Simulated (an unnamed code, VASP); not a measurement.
# How long does r²SCAN take for Cd2Sb3As?

The system is a crystal of composition Cd2Sb3As. A relaxation of cell and atoms at the r²SCAN+rVV10 level (6 atoms, 6×6×4 k mesh) finished in 2.9 min in the unnamed code, on 2 threads of an Arm Neoverse V1.

Starting cell: 6 atoms, space group P-6m2, edges of 5.097, 5.097 and 6.493 Å, angles of 90°, 90° and 120°, 24.35 Å³ per atom. Relaxation of cell and atoms, computed with the unnamed code. Further output: fields on a grid. Settings: plane waves to 500 eV with PAW; a 6×6×4 k mesh; no spin polarisation. r²SCAN+rVV10 took 2.9 min on 2 threads of an Arm Neoverse V1. Result: relaxed volume 24.60 Å³/atom, no gap.

The cell is the same as at the start above. Single point with forces, stress and fields on a grid, run with VASP 6.6.1. Settings: plane waves to 500 eV with PAW (As, Cd, Sb); a 6×6×2 k mesh; no spin polarisation; PBEsol. Result: no gap, pressure 0.2 GPa, largest force 0.006 eV/Å.

The r²SCAN+rVV10 run was launched with `dft run input.yaml --threads 2 --pin off --max-ram 2211MiB --backend cpu --events-out ev --progress --plain --runs-dir out`.

Times are wall-clock times, each measured once on a shared host, where other jobs can slow it. The times of the unnamed code are those of a development build of December 2026. The 6×6×2 mesh is coarse, and a denser one would cost more. The results hold for the settings shown, and need not be converged.
